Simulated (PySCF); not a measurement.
# Timings for C6H9BO2: WP04 and PBE0

C6H9BO2 (SMILES CC#CB(O)OC1CC1) has 18 atoms, and is taken here as neutral and with spin multiplicity 1. A TDDFT calculation at the PBE0/def2-SVPD level (258 basis functions) took 54 s in PySCF, on 1 thread of an Arm Neoverse V2. Every run below took under a minute.

Neighbour distances include: C–O 1.39 Å, B–O 1.35 to 1.36 Å, C–C 1.20 to 1.50 Å, B–C 1.53 Å. TDDFT calculations with polarisability, run with PySCF 2.14.0 (with in-house routines). Settings: density fitting. Each run used 1 thread of an Arm Neoverse V2.

| Method | Basis | Lowest singlet excitation (eV) | HOMO–LUMO gap (eV) | Wall time | Notes |
| --- | --- | --- | --- | --- | --- |
| PBE0 | def2-SVPD (258 functions) | 5.60 | 7.31 | 54 s | 6 singlets and 2 triplets |
| WP04 | ANO-RCC-VDZP (171 functions) | 5.54 | 6.44 | 27 s | 1 singlet; Tamm–Dancoff |

No ratio is drawn from the two times, since the runs differ in settings.

Times are wall-clock times, each measured once on a host shared with other jobs, which makes it rough. The results hold for the settings shown, and need not be converged.
